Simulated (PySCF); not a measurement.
CH3F2La: results and run times by method

CH3F2La has 7 atoms, and is taken here as neutral and with spin multiplicity 1. A run at the CCSD(T)/def2-TZVPP level (191 basis functions) needed 9.8 min in PySCF, on 2 threads of an Intel Xeon Platinum 8488C (Sapphire Rapids).

Neighbour distances: La–F 2.14 Å, La–C 2.50 Å, C–H 1.10 Å. Single points, computed with PySCF 2.14.0. Settings: def2-TZVPP (191 functions); density fitting; core potential. Each one ran with 2 threads of an Intel Xeon Platinum 8488C (Sapphire Rapids).

Method     Energy (hartree)  Correlation energy (hartree)  HOMO–LUMO gap (eV)  Dipole (D)  Wall time  Notes
PBE-D4     −271.22172        –                             2.63                4.61        9.3 s
SVWN5      −269.72572        –                             2.70                4.58        6.3 s
r²SCAN-D4  −271.35264        –                             3.36                4.82        14 s
B3LYP-D4   −271.47036        –                             3.90                4.90        7.5 s
PBE0-D4    −271.20057        –                             4.46                4.90        6.9 s
ωB97M-V    −271.28485        –                             7.54                5.05        38 s
B2PLYP     −271.21549        –                             –                   –           7.8 s      3 frozen orbitals
MP2        −270.83916        −0.93951                      –                   –           2.2 s      3 frozen orbitals
CCSD(T)    −270.88622        −0.98657                      –                   –           9.8 min    3 frozen orbitals

On like hardware and at like settings, ωB97M-V took about 4.1 times as long as PBE-D4, B2PLYP about 0.84 times and CCSD(T) about 63 times. A ratio under one can come from fewer iterations or a quieter host. No ratio to PBE-D4 is drawn for MP2, because of a very short run. MP2 gives 95 % of the correlation energy of CCSD(T).

The CCSD(T) run was launched with:
    python input.py

Times are wall-clock times, each measured once on a host shared with other jobs, which makes it rough. The results hold for the settings shown, and need not be converged.
